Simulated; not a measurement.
C2H4Li2O at 2 levels of theory: results, times and hardware

C2H4Li2O has 9 atoms, and is taken here as neutral and with spin multiplicity 1. A run at the r²SCAN-D4/def2-SVP level (80 basis functions) took 0.86 s, on 1 thread of an AMD EPYC 9B45 (Zen 5). Every run below took under ten seconds.

Neighbour distances include: C–O 1.38 to 1.75 Å, C–C 1.29 Å, Li–O 1.75 Å, Li–C 2.03 Å. No bond of normal length joins C2H2Li2O, H and H, which come within 0.80 Å. Single points, computed with an electronic-structure code. Each one ran with 1 thread of an AMD EPYC 9B45 (Zen 5).

Method     Basis                    Energy (hartree)  Wall time  Notes
r²SCAN-D4  def2-SVP (80 functions)  −168.52887        0.86 s     no search from other starts
HF         STO-3G (29 functions)    −165.48769        0.10 s

No cost ratio is given, since the runs differ in settings.

The r²SCAN-D4/def2-SVP run was launched with:
    dft run input.yaml --threads 1 --pin off --max-ram 2610MiB --events-out events.jsonl --progress --plain --runs-dir runs

Times are wall-clock times, each measured once on a shared host, where other jobs can slow it. The program was a development build of December 2026, and later builds may differ in speed. Unless noted, its times include a search for a lower state from other starts. The results hold for the settings shown, and need not be converged.
